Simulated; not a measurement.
# AgZnSiH3S at 2 levels of theory: results, times and hardware

AgZnSiH3S has 7 atoms, and is taken here as neutral and with spin multiplicity 1. A run at the r²SCAN-D4/def2-SVP level (113 basis functions) needed 3.3 s, on 2 threads of an Arm Neoverse V1. Every run below took under ten seconds.

Neighbour distances include: Ag–S 2.66 Å, Ag–Si 2.57 Å, Zn–Si 2.54 Å, Si–S 2.04 Å. Single points, computed with an electronic-structure code. Hardware for each run: 2 threads of an Arm Neoverse V1.
- r²SCAN-D4 (def2-SVP, 113 functions; no search from other starts; core potential): 3.3 s; energy −2615.25434 hartree
- HF (STO-3G, 66 functions): 6.0 s; energy −7584.28064 hartree

No cost ratio is given, since the runs differ in settings.

The r²SCAN-D4/def2-SVP run was launched with `dft run input.yaml --threads 2 --pin off --max-ram 4350MiB --events-out events.jsonl --progress --plain --runs-dir runs`.

Times are wall-clock times, each measured once on a shared host, where other jobs can slow it. The times of the program are those of a development build of December 2026. Unless noted, its times include a search for a lower state from other starts. The results hold for the settings shown, and need not be converged.
